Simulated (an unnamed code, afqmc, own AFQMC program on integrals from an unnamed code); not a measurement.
# BSiH2 at 13 levels of theory: results, times and hardware

BSiH2 has 4 atoms, and is taken here with a charge of +1 and with spin multiplicity 1. A run at the CCSDT(Q)/cc-pVTZ level (92 basis functions) took 3.5 s in the unnamed code, on one NVIDIA H100 GPU and 2 threads of an AMD EPYC 7R13 (Zen 3).

Neighbour distances: B–Si 1.84 Å, B–H 1.19 to 1.32 Å. Single points, computed with the unnamed code.

| Method | Basis | Energy (hartree) | Correlation energy (hartree) | Wall time | Hardware | Notes |
| --- | --- | --- | --- | --- | --- | --- |
| PBE | cc-pVTZ (92 functions) | −314.92268 | – | 8.5 s | 1 thread, AMD EPYC 7R13 (Zen 3) | unrestricted |
| r²SCAN | cc-pVTZ (92 functions) | −315.07035 | – | 16 s | 1 thread, AMD EPYC 7R13 (Zen 3) | unrestricted |
| HF | cc-pVTZ (92 functions) | −314.40319 | – | 1.9 s | 1 thread, AMD EPYC 7R13 (Zen 3) | unrestricted |
| B3LYP | cc-pVTZ (92 functions) | −315.14701 | – | 3.6 s | 1 thread, AMD EPYC 7R13 (Zen 3) | unrestricted |
| HSE06 | cc-pVTZ (92 functions) | −314.94848 | – | 4.4 s | 1 thread, AMD EPYC 7R13 (Zen 3) | unrestricted |
| PBE0 | cc-pVTZ (92 functions) | −314.95691 | – | 4.0 s | 1 thread, AMD EPYC 7R13 (Zen 3) | unrestricted |
| B2PLYP | cc-pVTZ (92 functions) | −314.97168 | – | 5.5 s | 1 thread, AMD EPYC 7R13 (Zen 3) | 6 frozen orbitals; unrestricted |
| RPA@PBE | cc-pVTZ (92 functions) | −314.72252 | −0.33962 | 10 s | 1 thread, AMD EPYC 7R13 (Zen 3) | 6 frozen orbitals; unrestricted |
| CCSD(T) | 6-31G (26 functions) | −314.42396 | −0.10768 | 0.76 s | 1 thread, AMD EPYC 7R13 (Zen 3) | 6 frozen orbitals; unrestricted |
| CCSDT(Q) | cc-pVTZ (92 functions) | −314.60337 | −0.20863 | 3.5 s | 1 × NVIDIA H100 + 2 threads, AMD EPYC 7R13 (Zen 3) | 6 frozen orbitals |
| CCSDTQ | 6-31G (26 functions) | −314.42520 | −0.11394 | 8.5 s | 1 thread, AMD EPYC 7R13 (Zen 3) | 6 frozen orbitals |
| full CI | 6-31G (26 functions) | −314.42521 | – | 1.7 s | 1 × NVIDIA H100 + 2 threads, AMD EPYC 7R13 (Zen 3) | 6 frozen orbitals |

No ratio to PBE/cc-pVTZ is drawn for the higher levels, because of different hardware or settings or searches for a lower state. ⟨S²⟩ of the unrestricted determinant reaches 0.72, against 0.00 for a pure spin state. The T1 diagnostic reaches 0.099, so coupled cluster is less dependable here than usual.

The geometry is the same as above. Single point, run with afqmc (an in-house AFQMC program). Settings: cc-pVTZ (92 functions); 8 correlated electrons; integrals made beforehand. AFQMC/CISD (phaseless, with the CISD trial state; statistical error 0.17 millihartree) result: energy −314.60285 hartree.

The CCSDT(Q)/cc-pVTZ run was launched with `dft run in.yaml --threads 2 --pin off --events-out ev --progress --plain --max-ram 15360MiB --backend cuda --devices 0, --max-vram 18GiB`.

Each time is the wall time of a single run on a host shared with other jobs, which makes it rough. Other jobs may have used the GPU too. The unnamed code was a development build of December 2026, and later builds may differ in speed. Unless noted, its times include a search for a lower state from other starts. Results belong to these settings; their convergence is not shown here.
